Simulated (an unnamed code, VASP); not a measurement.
# The cost of calculations on NaPbI3

The system is a crystal of composition NaPbI3. A run at the HSE06 level (5 atoms, 2×2×2 k mesh) needed 4.0 min in VASP, with 1 MPI rank on an AMD EPYC (Zen 5).

Cell: 5 atoms, space group Pm-3m, edges of 6.317 Å, angles of 90°, 50.42 Å³ per atom. Single points, computed with VASP 6.6.1. Settings: no spin polarisation. Each one ran with 1 MPI rank on an AMD EPYC (Zen 5).
- PBE (plane waves to 500 eV with PAW (I, Na_pv, Pb_d); 4×4×4 mesh): 56 s; gap 1.38 eV, pressure 0.3 GPa
- r²SCAN (plane waves to 550 eV with PAW (I, Na_pv, Pb_d); 4×4×4 mesh): 3.3 min; gap 1.69 eV, pressure 0.0 GPa
- HSE06 (plane waves to 400 eV with PAW (I, Na_pv, Pb_d); 2×2×2 mesh; also fields on a grid): 4.0 min; gap 1.94 eV, pressure 1.0 GPa

No ratio to PBE is drawn for r²SCAN or HSE06, since the runs differ in settings. The times of r²SCAN and HSE06 include a first step with PBE, which took 47 s and 19 s.

Starting cell: 5 atoms, space group Pm-3m, edges of 6.225 Å, angles of 90°, 48.24 Å³ per atom. Relaxation of cell and atoms, computed with the unnamed code. Further output: fields on a grid. Settings: plane waves to 500 eV with PAW; a 4×4×4 k mesh; no spin polarisation; r²SCAN+rVV10. Result: relaxed volume 49.15 Å³/atom, gap 1.58 eV.

Each step of the HSE06 run was launched with `mpirun -np 1 vasp_std > vasp.out`.

Each time is the wall time of a single run on a shared host, where other jobs can slow it. Gaps are read on the k mesh, which can miss the band edges. The results hold for the settings shown, and need not be converged.
